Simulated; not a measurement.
# What HF and r²SCAN cost for AlGeNH5F

AlGeNH5F has 9 atoms, and is taken here as neutral and with spin multiplicity 1. A run at the r²SCAN-D4/def2-SVP level (103 basis functions) took 2.2 s, on 2 threads of an Arm Neoverse V1. Every run below took under ten seconds.

Neighbour distances include: Al–Ge 2.68 Å, Ge–N 2.02 Å, Al–F 1.65 Å, Al–N 1.97 Å. Single points, computed with an electronic-structure code. Hardware for each run: 2 threads of an Arm Neoverse V1.
- r²SCAN-D4 (def2-SVP, 103 functions; no search from other starts): 2.2 s; energy −2476.55375 hartree
- HF (STO-3G, 42 functions): 0.22 s; energy −2445.47895 hartree

No cost ratio is given, since the runs differ in settings.

The r²SCAN-D4/def2-SVP run was launched with `dft run input.yaml --threads 2 --pin off --max-ram 4350MiB --events-out events.jsonl --progress --plain --runs-dir runs`.

Times are wall-clock times, each measured once on a host shared with other jobs, which makes it rough. The program was a development build of December 2026, and later builds may differ in speed. Unless noted, its times include a search for a lower state from other starts. Results belong to these settings; their convergence is not shown here.
